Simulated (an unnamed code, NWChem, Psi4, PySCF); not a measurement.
# How long does CCSD(T) take for C3H6O2?

C3H6O2 (SMILES COC(C)=O) has 11 atoms, and is taken here as neutral and with spin multiplicity 1. A run at the CCSD(T)/def2-TZVPP level (239 basis functions) needed 2.6 min in the unnamed code, on 4 threads of an Arm Neoverse V1.

Neighbour distances: C–O 1.20 to 1.42 Å, C–C 1.50 Å, C–H 1.09 Å. Single points, run with the unnamed code. Each one ran with 4 threads of an Arm Neoverse V1.

| Method | Basis | Energy (hartree) | Correlation energy (hartree) | HOMO–LUMO gap (eV) | Dipole (D) | Wall time | Notes |
| --- | --- | --- | --- | --- | --- | --- | --- |
| BLYP-D4 | def2-TZVPP (239 functions) | −268.43481 | – | 5.54 | – | 1.8 s |  |
| revPBE-D4 | def2-TZVPP (239 functions) | −268.44091 | – | 5.54 | – | 1.8 s |  |
| B97M-V | def2-TZVPP (239 functions) | −268.45684 | – | 6.39 | – | 7.5 s |  |
| r²SCAN-D4 | def2-TZVPP (239 functions) | −268.35680 | – | 6.14 | 1.90 | 4.1 s | also forces |
| HSE06-D4 | def2-TZVPP (239 functions) | −268.18689 | – | 7.57 | – | 2.6 s |  |
| PBE0-D4 | def2-TZVPP (239 functions) | −268.20101 | – | 8.37 | – | 2.4 s |  |
| r²SCAN0-D4 | def2-TZVPP (239 functions) | −268.32003 | – | 8.79 | – | 4.4 s |  |
| B2PLYP | def2-TZVPP (239 functions) | −268.29496 | – | – | – | 4.8 s | 5 frozen orbitals |
| MP2 | def2-QZVPP (465 functions) | −267.99793 | −1.03704 | – | – | 22 s | 5 frozen orbitals |
| RPA@PBE | def2-TZVPP (239 functions) | −268.42980 | −1.54047 | – | – | 5.5 s | 5 frozen orbitals |
| CCSD(T) | def2-TZVPP (239 functions) | −267.98413 | −1.03564 | – | – | 2.6 min | 5 frozen orbitals |

With matching settings and hardware, B2PLYP/def2-TZVPP took about 2.6 times as long as BLYP-D4/def2-TZVPP, RPA@PBE/def2-TZVPP about 3.1 times and CCSD(T)/def2-TZVPP about 88 times. No ratio to BLYP-D4/def2-TZVPP is drawn for r²SCAN-D4/def2-TZVPP or MP2/def2-QZVPP, since the runs differ in settings.

Neighbour distances: C–O 1.20 to 1.42 Å, C–C 1.50 Å, C–H 1.09 Å. Single points, run with Psi4 1.11. Settings: 6-31G* (82 functions).

| Method | Energy (hartree) | Correlation energy (hartree) | HOMO–LUMO gap (eV) | Dipole (D) | Hardware | Notes |
| --- | --- | --- | --- | --- | --- | --- |
| PBE | −268.06304 | – | 5.51 | 1.73 | 1 thread, Intel Xeon Platinum 8259CL (Cascade Lake) | also forces |
| r²SCAN | −268.23183 | – | 6.13 | 1.80 | 1 thread, Intel Xeon Platinum 8259CL (Cascade Lake) | also forces |
| HF | −266.83432 | – | 17.25 | 1.95 | 1 thread, Intel Xeon Platinum 8488C (Sapphire Rapids) | also forces |
| HSE06 | −268.10384 | – | 7.60 | 1.79 | 1 thread, Intel Xeon Platinum 8488C (Sapphire Rapids) | also forces |
| DSD-PBEP86 | −267.82244 | – | – | – | 1 thread, Intel Xeon Platinum 8488C (Sapphire Rapids) | 5 frozen orbitals; density fitting for correlation |
| MP2 | −267.56213 | −0.72781 | – | – | 1 thread, Intel Xeon Platinum 8488C (Sapphire Rapids) | 5 frozen orbitals |
| MP3 | −267.58394 | −0.74962 | – | – | 1 thread, Intel Xeon Platinum 8488C (Sapphire Rapids) | 5 frozen orbitals |
| CCSD | −267.59818 | −0.76386 | – | – | 1 thread, Intel Xeon Platinum 8488C (Sapphire Rapids) | 5 frozen orbitals |

MP2 gives 95 % of the correlation energy of CCSD.

The geometry is the same as just above. Single points, computed with NWChem 7.3.0. Settings: 6-31G* (82 functions).

| Method | Energy (hartree) | Correlation energy (hartree) | HOMO–LUMO gap (eV) | Dipole (D) | Hardware | Notes |
| --- | --- | --- | --- | --- | --- | --- |
| PBE | −268.06304 | – | 5.51 | 1.73 | 1 thread, AMD EPYC 7R13 (Zen 3) | also forces |
| r²SCAN | −268.23181 | – | 6.13 | 1.80 | 1 thread, Intel Xeon at 2.6 GHz (Ice Lake) | also forces |
| HF | −266.83432 | – | – | – | 1 thread, AMD EPYC 7R43 (Zen 3) | also forces |
| PBE0 | −268.08071 | – | 8.40 | 1.78 | 1 thread, Intel Xeon at 2.6 GHz (Ice Lake) | also forces |
| B2PLYP | −268.10328 | – | – | – | 1 thread, Intel Xeon Platinum 8488C (Sapphire Rapids) | 5 frozen orbitals |
| MP2 | −267.56213 | −0.72781 | – | – | 1 thread, AMD EPYC 7R43 (Zen 3) | 5 frozen orbitals; also forces |
| MP3 | −267.58394 | −0.74962 | – | – | 1 thread, Intel Xeon Platinum 8488C (Sapphire Rapids) | 5 frozen orbitals |
| CCSD(T) | −267.62065 | −0.78633 | – | – | 1 thread, AMD EPYC 7R13 (Zen 3) | 5 frozen orbitals |

MP2 gives 93 % of the correlation energy of CCSD(T).

Another geometry was used too. Neighbour distances: C–O 1.20 to 1.42 Å, C–C 1.50 Å, C–H 1.10 Å. NMR calculations, computed with PySCF 2.14.0 (with in-house routines). Settings: pcSseg-2 (264 functions); density fitting. Hardware for each run: 1 thread of an Arm Neoverse V1.

| Method | Mean C shielding (ppm) | Mean H shielding (ppm) | HOMO–LUMO gap (eV) |
| --- | --- | --- | --- |
| PBE | 95.7 | 28.43 | 5.49 |
| B3LYP | 94.0 | 28.63 | 7.77 |

The CCSD(T)/def2-TZVPP run was launched with `dft run in.yaml --threads 4 --pin off --events-out ev --progress --plain --max-ram 10444MiB`.

Times are wall-clock times, each measured once on a host shared with other jobs, which makes it rough. The times of the unnamed code are those of a development build of December 2026. Unless noted, its times include a search for a lower state from other starts. Results belong to these settings; their convergence is not shown here.
